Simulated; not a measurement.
# The cost of calculations on MgAlNH3OF

MgAlNH3OF (SMILES [NH2][AlH][O][Mg][F]) has 8 atoms, and is taken here as neutral and with spin multiplicity 1. A run at the CCSD(T)/def2-SVP level (93 basis functions) finished in 22 s, on 1 thread of an Intel Xeon at 2.5 GHz (Skylake/Cascade Lake). Every run below took under a minute.

Neighbour distances include: Al–O 1.70 Å, Mg–F 1.76 Å, Al–N 1.78 Å, Mg–O 1.79 Å. Single points, run with an electronic-structure code. Each one ran with 1 thread of an Intel Xeon at 2.5 GHz (Skylake/Cascade Lake).

| Method | Basis | Energy (hartree) | Correlation energy (hartree) | HOMO–LUMO gap (eV) | Dipole (D) | Wall time | Notes |
| --- | --- | --- | --- | --- | --- | --- | --- |
| PBE0 | def2-TZVPD (222 functions) | −673.98929 | – | 5.72 | 1.57 | 26 s | also forces |
| MP2 | def2-TZVPP (209 functions) | −673.33560 | −0.98607 | – | – | 15 s | 9 frozen orbitals |
| CCSD(T) | def2-SVP (93 functions) | −672.58560 | −0.67979 | – | – | 22 s | 9 frozen orbitals |

No ratio to PBE0/def2-TZVPD is drawn for MP2/def2-TZVPP or CCSD(T)/def2-SVP, since the runs differ in settings.

Another geometry was used too. Neighbour distances include: Al–O 1.65 Å, Mg–F 1.72 Å, Al–N 1.77 Å, Mg–O 1.75 Å. Single point, computed with an electronic-structure code. Settings: def2-SVP (93 functions); no search from other starts. r²SCAN-D4 took 4.5 s on 1 thread of an Intel Xeon at 2.5 GHz (Skylake/Cascade Lake). Result: energy −673.82245 hartree.

The CCSD(T)/def2-SVP run was launched with `dft run input.yaml --threads 1 --pin off --max-ram 2610MiB --events-out events.jsonl --progress --plain --runs-dir runs`.

Each time is the wall time of a single run on a host shared with other jobs, which makes it rough. The times of the program are those of a development build of December 2026. Unless noted, its times include a search for a lower state from other starts. The results hold for the settings shown, and need not be converged.
